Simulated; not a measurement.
# MgGa2: results and run times by method

The system is a crystal of composition MgGa2. A run at the r²SCAN level (6 atoms, 9×9×6 k mesh) finished in 67 s, on 2 threads of an Arm Neoverse N1. Every run below took under five minutes.

Cell: 6 atoms, space group P6_3/mmc, edges of 4.343, 4.343 and 6.982 Å, angles of 90°, 90° and 120°, 19.01 Å³ per atom. Single points with forces and stress, run with an electronic-structure code. Settings: no spin polarisation.

| Method | Basis | k mesh | Gap (eV) | Pressure (GPa) | Largest force (eV/Å) | Wall time | Hardware | Notes |
| --- | --- | --- | --- | --- | --- | --- | --- | --- |
| PBE | PAW, 420 eV | 6×6×4 | none | 0.7 | 0.064 | 9.7 s | 1 thread, Intel Xeon at 2.5 GHz (Skylake/Cascade Lake) |  |
| r²SCAN | PAW, 500 eV | 9×9×6 | none | −2.1 | 0.076 | 67 s | 2 threads, Arm Neoverse N1 | also Bader charges and fields on a grid |

No ratio is drawn from the two times, since the runs differ in hardware and settings.

The r²SCAN run was launched with `dft run input.yaml --threads 2 --pin off --max-ram 4096MiB --backend cpu --events-out ev --progress --plain --runs-dir out`.

Each time is the wall time of a single run on a shared host, where other jobs can slow it. The times of the program are those of a development build of December 2026. The results hold for the settings shown, and need not be converged.
